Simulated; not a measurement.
# PdCl2: results and run times by method

The system is a crystal of composition PdCl2. A run at the HSE06 level (6 atoms, 4×4×2 k mesh) finished in 83 s, on 4 threads of an AMD EPYC 7R43 (Zen 3). Every run below took under five minutes.

Cell: 6 atoms, space group Pnnm, edges of 3.681, 3.374 and 10.843 Å, angles of 90°, 22.45 Å³ per atom. Single points with forces, stress and bands on a path, computed with an electronic-structure code. Settings: no spin polarisation. Hardware for each run: 4 threads of an AMD EPYC 7R43 (Zen 3).

| Method | Basis | k mesh | Gap (eV) | Pressure (GPa) | Largest force (eV/Å) | Wall time | Notes |
| --- | --- | --- | --- | --- | --- | --- | --- |
| PBE | PAW, 420 eV | 8×8×2 | 0.72 | 2.7 | 0.031 | 7.9 s | also fields on a grid |
| r²SCAN | PAW, 500 eV | 8×8×2 | 0.99 | 1.0 | 0.027 | 11 s | also fields on a grid |
| HSE06 | PAW, 420 eV | 4×4×2 | 2.33 | 1.1 | 0.261 | 83 s |  |
| PBE0 | PAW, 420 eV | 4×4×2 | 3.09 | 1.1 | 0.257 | 75 s |  |

No ratio to PBE is drawn for r²SCAN, HSE06 or PBE0, since the runs differ in settings.

Starting cell: 6 atoms, space group Pnnm, edges of 3.710, 3.397 and 10.937 Å, angles of 90°, 22.97 Å³ per atom. Relaxation of cell and atoms, run with an electronic-structure code. Further output: fields on a grid. Settings: plane waves to 500 eV with PAW; a 6×8×2 k mesh; no spin polarisation. r²SCAN+rVV10 took 84 s on 4 threads of an AMD EPYC 7R43 (Zen 3). Result: relaxed volume 22.45 Å³/atom, gap 0.98 eV.

The HSE06 run was launched with `dft run input.yaml --threads 4 --pin off --max-ram 5529MiB --backend cpu --events-out ev --progress --plain --runs-dir out`.

Each time is the wall time of a single run on a host shared with other jobs, which makes it rough. The program was a development build of December 2026, and later builds may differ in speed. Gaps are read on the k mesh, which can miss the band edges. The results hold for the settings shown, and need not be converged.
